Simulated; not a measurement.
# Timings for C2F2: PBE, CCSD(T) and more

C2F2 has 4 atoms, and is taken here as neutral and with spin multiplicity 1. A run at the CCSD(T)/def2-TZVPP level (124 basis functions) finished in 8.7 s, on 1 thread of an Arm Neoverse V1. Every run below took under ten seconds.

Neighbour distances: C–F 1.31 Å, C–C 1.35 Å. Single points, computed with an electronic-structure code. Settings: def2-TZVPP (124 functions). Each run used 1 thread of an Arm Neoverse V1.

| Method | Energy (hartree) | Correlation energy (hartree) | Wall time | Notes |
| --- | --- | --- | --- | --- |
| PBE | −275.53555 | – | 4.2 s |  |
| SVWN5 | −273.85809 | – | 2.3 s |  |
| r²SCAN | −275.68672 | – | 2.8 s |  |
| HF | −274.55027 | – | 0.83 s |  |
| B3LYP | −275.81817 | – | 1.9 s |  |
| PBE0-D4 | −275.53275 | – | 1.8 s |  |
| ωB97M-V | −275.75265 | – | 6.0 s |  |
| B2PLYP | −275.64731 | – | 3.3 s | 4 frozen orbitals |
| MP2 | −275.30496 | −0.75469 | 1.7 s | 4 frozen orbitals |
| CCSD(T) | −275.35483 | −0.80456 | 8.7 s | 4 frozen orbitals |

With matching settings and hardware, B2PLYP took about 1.8 times as long as B3LYP, and MP2 about 0.90 times. A ratio under one can come from fewer iterations or a quieter host. No ratio to B3LYP is drawn for CCSD(T), since the runs differ in settings. MP2 gives 94 % of the correlation energy of CCSD(T).

The CCSD(T) run was launched with `dft run molecule.yaml --threads 1 --pin off --max-ram 3480MiB --events-out events.jsonl --progress --plain --runs-dir runs`.

Each time is the wall time of a single run on a shared host, where other jobs can slow it. The times of the program are those of a development build of December 2026. Unless noted, its times include a search for a lower state from other starts. The results hold for the settings shown, and need not be converged.
